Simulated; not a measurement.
# The cost of calculations on CHGaLiN

CHGaLiN has 5 atoms, and is taken here as neutral and with spin multiplicity 1. A run at the r²SCAN-D4/def2-SVP level (74 basis functions) took 1.5 s, on 2 threads of an Arm Neoverse V1.

Neighbour distances include: Ga–N 2.06 Å, Ga–C 2.09 Å, C–N 1.31 Å, Li–N 1.77 Å. Single points, computed with an electronic-structure code. Each run used 2 threads of an Arm Neoverse V1.

| Method | Basis | Energy (hartree) | Wall time | Notes |
| --- | --- | --- | --- | --- |
| r²SCAN-D4 | def2-SVP (74 functions) | −2025.41334 | 1.5 s | no search from other starts |
| HF | STO-3G (34 functions) | −1999.85049 | 0.54 s |  |

No ratio is drawn from the two times, since the runs differ in settings.

The r²SCAN-D4/def2-SVP run was launched with `dft run input.yaml --threads 2 --pin off --max-ram 4350MiB --events-out events.jsonl --progress --plain --runs-dir runs`.

Each time is the wall time of a single run on a host shared with other jobs, which makes it rough. The times of the program are those of a development build of December 2026. Unless noted, its times include a search for a lower state from other starts. The results hold for the settings shown, and need not be converged.
